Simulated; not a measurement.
# What PBE and MP2 cost for Hf4Si4

Hf4Si4 has 8 atoms, and is taken here as neutral and with spin multiplicity 3, which need not be its ground state. A run at the MP2/def2-TZVP level (308 basis functions) finished in 50 s, on 4 threads of an Arm Neoverse V1, building on an earlier run.

Neighbour distances: Hf–Hf 2.84 to 3.16 Å, Hf–Si 2.57 to 3.26 Å, Si–Si 2.33 to 2.36 Å. Single points, computed with an electronic-structure code. Settings: def2-TZVP (308 functions); unrestricted; no search from other starts; core potential; started from an earlier run. Each one ran with 4 threads of an Arm Neoverse V1.

| Method | Energy (hartree) | Correlation energy (hartree) | Wall time | Notes |
| --- | --- | --- | --- | --- |
| PBE-D4 | −1349.55521 | – | 38 s |  |
| r²SCAN-D4 | −1349.97415 | – | 3.2 min |  |
| PBE0-D4 | −1349.46745 | – | 3.8 min |  |
| r²SCAN0-D4 | −1349.75403 | – | 6.6 min |  |
| B2PLYP | −1349.06088 | – | 3.8 min | 20 frozen orbitals |
| MP2 | −1347.12274 | −1.74756 | 50 s | 20 frozen orbitals |

No ratio to PBE-D4 is drawn for the higher levels, because of a start from an earlier run. ⟨S²⟩ of the unrestricted determinant reaches 4.09, against 2.00 for a pure spin state.

The MP2 run was launched with `dft run in.yaml --threads 4 --pin off --events-out ev --progress --plain --max-ram 6963MiB`.

Each time is the wall time of a single run on a host shared with other jobs, which makes it rough. The program was a development build of December 2026, and later builds may differ in speed. The results hold for the settings shown, and need not be converged.
